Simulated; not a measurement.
# Timings for AgNH3Cl: PBE, CCSD(T) and more

AgNH3Cl (SMILES [NH3+][Ag-][Cl]) has 6 atoms, and is taken here as neutral and with spin multiplicity 1. A run at the CCSD(T)/def2-QZVPP level (305 basis functions) finished in 4.0 s, on one NVIDIA H100 GPU and 2 threads of an AMD EPYC 7R13 (Zen 3). Every run below took under five minutes.

Neighbour distances: Ag–Cl 2.27 Å, Ag–N 2.16 Å, N–H 1.01 Å. Single points, computed with an electronic-structure code. Settings: core potential.

| Method | Basis | Energy (hartree) | Correlation energy (hartree) | HOMO–LUMO gap (eV) | Dipole (D) | Wall time | Hardware | Notes |
| --- | --- | --- | --- | --- | --- | --- | --- | --- |
| BLYP-D4 | def2-TZVPP (171 functions) | −663.81786 | – | 3.44 | – | 1.6 s | 2 threads, AMD EPYC 7R13 (Zen 3) |  |
| revPBE-D4 | def2-TZVPP (171 functions) | −663.83243 | – | 3.57 | – | 1.6 s | 2 threads, AMD EPYC 7R13 (Zen 3) |  |
| B97M-V | def2-TZVPP (171 functions) | −663.72862 | – | 4.02 | – | 6.0 s | 2 threads, AMD EPYC 7R13 (Zen 3) |  |
| r²SCAN-D4 | def2-TZVPP (171 functions) | −663.85700 | – | 4.32 | 9.34 | 3.6 s | 2 threads, AMD EPYC 7R13 (Zen 3) | also forces |
| CAM-B3LYP-D4 | def2-TZVPP (171 functions) | −663.82808 | – | 7.74 | – | 2.4 s | 2 threads, AMD EPYC 7R13 (Zen 3) |  |
| HSE06-D4 | def2-TZVPP (171 functions) | −663.63513 | – | 4.88 | – | 2.3 s | 2 threads, AMD EPYC 7R13 (Zen 3) |  |
| PBE0-D4 | def2-TZVPP (171 functions) | −663.64708 | – | 5.64 | – | 2.2 s | 2 threads, AMD EPYC 7R13 (Zen 3) |  |
| PBE-QIDH | def2-TZVPP (171 functions) | −663.50059 | – | – | – | 3.8 s | 2 threads, AMD EPYC 7R13 (Zen 3) | 6 frozen orbitals |
| RPA@PBE | def2-TZVPP (171 functions) | −663.46882 | −1.59068 | – | – | 3.5 s | 2 threads, AMD EPYC 7R13 (Zen 3) | 6 frozen orbitals |
| CCSD(T) | def2-TZVPP (171 functions) | −663.06015 | −1.13683 | – | – | 1.9 s | 1 × NVIDIA H100 + 2 threads, AMD EPYC 7R13 (Zen 3) | 6 frozen orbitals |
| CCSD(T) | def2-QZVPP (305 functions) | −663.20133 | −1.26011 | – | – | 4.0 s | 1 × NVIDIA H100 + 2 threads, AMD EPYC 7R13 (Zen 3) | 6 frozen orbitals |

On like hardware and at like settings, HSE06-D4/def2-TZVPP took about 0.38 times as long as B97M-V/def2-TZVPP, and PBE-QIDH/def2-TZVPP about 0.63 times. A ratio under one can come from fewer iterations or a quieter host. No ratio to B97M-V/def2-TZVPP is drawn for some of the others, because of different hardware or settings or possibly different loads on the hosts.

Neighbour distances at the start: Ag–Cl 2.28 Å, Ag–N 2.16 Å, N–H 1.03 Å. Geometry optimisations, run with an electronic-structure code. Settings: core potential.

| Method | Basis | Energy (hartree) | Dipole (D) | Wall time | Hardware | Notes |
| --- | --- | --- | --- | --- | --- | --- |
| PBE-D4 | def2-SVP (78 functions) | −663.35641 | 8.93 | 20 s | 2 threads, Intel Xeon at 2.5 GHz (Skylake/Cascade Lake) |  |
| r²SCAN-D4 | def2-TZVPP (171 functions) | −663.85709 | 9.30 | 31 s | 4 threads, Intel Xeon at 2.5 GHz (Skylake/Cascade Lake) |  |
| HF | def2-SVP (78 functions) | −661.66884 | 10.53 | 29 s | 2 threads, Intel Xeon at 2.5 GHz (Skylake/Cascade Lake) |  |
| B3LYP-D4 | def2-TZVPP (171 functions) | −663.94598 | 9.39 | 25 s | 4 threads, Intel Xeon at 2.5 GHz (Skylake/Cascade Lake) |  |
| B2PLYP | def2-TZVPP (171 functions) | −663.60678 | – | 79 s | 4 threads, Intel Xeon at 2.5 GHz (Skylake/Cascade Lake) | 6 frozen orbitals |

No ratio to PBE-D4/def2-SVP is drawn for r²SCAN-D4/def2-TZVPP, B3LYP-D4/def2-TZVPP or B2PLYP/def2-TZVPP, since the runs differ in hardware and settings.

Another geometry was used too. Neighbour distances: Ag–Cl 2.27 Å, Ag–N 2.16 Å, N–H 1.02 Å. Single points, computed with an electronic-structure code. Settings: def2-TZVP (126 functions); no search from other starts; core potential; started from an earlier run. Each one ran with 4 threads of an Arm Neoverse V1.

| Method | Energy (hartree) | Correlation energy (hartree) | HOMO–LUMO gap (eV) | Wall time | Notes |
| --- | --- | --- | --- | --- | --- |
| LDA | −661.65448 | – | 3.63 | 0.50 s |  |
| MP2 | −662.82347 | −0.90466 | – | 0.75 s | 6 frozen orbitals |

No cost ratio is given, because of a start from an earlier run.

The CCSD(T)/def2-QZVPP run was launched with `dft run in.yaml --threads 2 --pin off --events-out ev --progress --plain --max-ram 22528MiB --backend cuda --devices 0, --max-vram 18GiB`.

Times are wall-clock times, each measured once on a shared host, where other jobs can slow it. Other jobs may have used the GPU too. The times of the program are those of a development build of December 2026. Unless noted, its times include a search for a lower state from other starts. The results hold for the settings shown, and need not be converged.
